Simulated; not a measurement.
Mg4H6O7: results and run times by method

Mg4H6O7 has 17 atoms, and is taken here as neutral and with spin multiplicity 1. A run at the PBE0-D4/def2-TZVP level (381 basis functions) finished in 11 s, on 6 threads of an Intel Xeon at 2.7 GHz, building on an earlier run. Every run below took under a minute.

Neighbour distances include: Mg–Mg 2.78 to 3.16 Å, Mg–O 1.86 to 2.23 Å, O–O 1.44 to 1.47 Å, Mg–H 1.71 to 1.72 Å. Single points, run with an electronic-structure code. Settings: def2-TZVP (381 functions); no search from other starts; started from an earlier run. Hardware for each run: 6 threads of an Intel Xeon at 2.7 GHz.

Method     Energy (hartree)  HOMO–LUMO gap (eV)  Dipole (D)  Wall time  Notes
PBE-D4     −1329.92925       3.04                1.48        6.5 s      also forces
r²SCAN-D4  −1330.62357       3.80                –           9.5 s
PBE0-D4    −1329.98481       5.35                –           11 s

No ratio to PBE-D4 is drawn for r²SCAN-D4 or PBE0-D4, since the runs differ in settings.

The PBE0-D4 run was launched with:
    dft run in.yaml --threads 6 --pin off --events-out ev --progress --plain --max-ram 7833MiB

Times are wall-clock times, each measured once on a host shared with other jobs, which makes it rough. The times of the program are those of a development build of December 2026. Results belong to these settings; their convergence is not shown here.
